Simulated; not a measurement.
# C3H2AlO: results and run times by method

C3H2AlO has 7 atoms, and is taken here with a charge of −1 and with spin multiplicity 1. A run at the r²SCAN-D4/def2-SVPD level (123 basis functions) needed 2.4 s, on 2 threads of an Arm Neoverse V2.

Neighbour distances include: Al–C 1.98 Å, C–O 1.25 Å, C–C 1.26 to 1.37 Å, Al–H 1.78 Å. Single points, computed with an electronic-structure code. Hardware for each run: 2 threads of an Arm Neoverse V2.

| Method | Basis | Energy (hartree) | Wall time | Notes |
| --- | --- | --- | --- | --- |
| r²SCAN-D4 | def2-SVPD (123 functions) | −432.68959 | 2.4 s | no search from other starts |
| HF | STO-3G (31 functions) | −425.74354 | 0.12 s |  |

No ratio is drawn from the two times, since the runs differ in settings.

The r²SCAN-D4/def2-SVPD run was launched with `dft run input.yaml --threads 2 --pin off --max-ram 4350MiB --events-out events.jsonl --progress --plain --runs-dir runs`.

Times are wall-clock times, each measured once on a host shared with other jobs, which makes it rough. The program was a development build of December 2026, and later builds may differ in speed. Unless noted, its times include a search for a lower state from other starts. The results hold for the settings shown, and need not be converged.
